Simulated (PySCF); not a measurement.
# How long does PBE0 take for C7H9N?

C7H9N (SMILES N#CC1CC=CCC1) has 17 atoms, and is taken here as neutral and with spin multiplicity 1. An NMR calculation at the PBE0/pcSseg-1 level (181 basis functions) finished in 33 s in PySCF, on 1 thread of an Arm Neoverse V1. Every run below took under a minute.

Neighbour distances: C–N 1.14 Å, C–C 1.32 to 1.54 Å, C–H 1.08 to 1.10 Å. NMR calculations, computed with PySCF 2.14.0 (with in-house routines). Settings: density fitting. Each run used 1 thread of an Arm Neoverse V1.

| Method | Basis | Mean C shielding (ppm) | Mean H shielding (ppm) | HOMO–LUMO gap (eV) | Wall time | Notes |
| --- | --- | --- | --- | --- | --- | --- |
| revPBE | pcSseg-0 (90 functions) | 117.0 | 30.16 | 5.70 | 20 s | continuum solvent, chloroform |
| PBE0 | pcSseg-1 (181 functions) | 113.6 | 28.68 | 7.64 | 33 s | also field gradients and fields on a grid |

No ratio is drawn from the two times, since the runs differ in settings.

Each time is the wall time of a single run on a host shared with other jobs, which makes it rough. Results belong to these settings; their convergence is not shown here.
